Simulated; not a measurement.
# HTeO2 at 6 levels of theory: results, times and hardware

HTeO2 has 4 atoms, and is taken here with a charge of −1 and with spin multiplicity 1. A run at the CCSD(T)/def2-TZVPPD level (156 basis functions) needed 65 s, on 2 threads of an Arm Neoverse V1.

Neighbour distances: Te–O 1.85 to 2.04 Å, O–H 0.96 Å. Single points, computed with an electronic-structure code. Settings: def2-TZVPPD (156 functions); core potential. Hardware for each run: 2 threads of an Arm Neoverse V1.
- PBE-D4: 2.0 s; energy −419.01922 hartree
- r²SCAN-D4: 3.9 s; energy −419.19899 hartree
- B3LYP-D4: 2.8 s; energy −419.26243 hartree
- PBE0-D4: 2.4 s; energy −419.01489 hartree, HOMO–LUMO gap 2.90 eV
- ωB97M-V: 9.0 s; energy −419.09395 hartree
- CCSD(T) (6 frozen orbitals): 65 s; energy −418.33553 hartree, correlation energy −0.98372 hartree

At the same numerical settings on the same kind of machine, r²SCAN-D4 took about 2.0 times as long as PBE-D4, ωB97M-V about 4.6 times and CCSD(T) about 33 times. The highest filled level lies above zero in at least one run, where the extra charge is then held only by the finite basis.

The CCSD(T) run was launched with `dft run in.yaml --threads 2 --pin off --events-out ev --progress --plain --max-ram 4352MiB`.

Times are wall-clock times, each measured once on a shared host, where other jobs can slow it. The times of the program are those of a development build of December 2026. Unless noted, its times include a search for a lower state from other starts. Results belong to these settings; their convergence is not shown here.
